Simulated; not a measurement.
How long does PBE0 take for AlBH4Cl?

AlBH4Cl (SMILES [BH3-][AlH][Cl]) has 7 atoms, and is taken here with a charge of −1 and with spin multiplicity 3, which need not be its ground state. A run at the PBE0/def2-TZVPD level (162 basis functions) finished in 6.6 s, on 2 threads of an Intel Xeon Platinum 8375C (Ice Lake).

Neighbour distances: Al–Cl 2.26 Å, Al–B 2.08 Å, Al–H 1.65 Å, B–H 1.23 to 1.25 Å. Single point, computed with an electronic-structure code. Settings: def2-TZVPD (162 functions); unrestricted. PBE0 took 6.6 s on 2 threads of an Intel Xeon Platinum 8375C (Ice Lake). Result: energy −729.59574 hartree.

Another geometry was used too. Neighbour distances: Al–Cl 2.13 Å, Al–B 2.04 Å, Al–H 1.67 Å, B–H 1.21 to 1.22 Å. Single point, run with an electronic-structure code. Settings: def2-SVPD (103 functions); unrestricted; no search from other starts. r²SCAN-D4 took 2.6 s on 2 threads of an Intel Xeon Platinum 8375C (Ice Lake). Result: energy −729.56255 hartree.

The PBE0/def2-TZVPD run was launched with:
    dft run input.yaml --threads 2 --pin off --max-ram 4350MiB --events-out events.jsonl --progress --plain --runs-dir runs

Times are wall-clock times, each measured once on a shared host, where other jobs can slow it. The times of the program are those of a development build of December 2026. Unless noted, its times include a search for a lower state from other starts. Results belong to these settings; their convergence is not shown here.
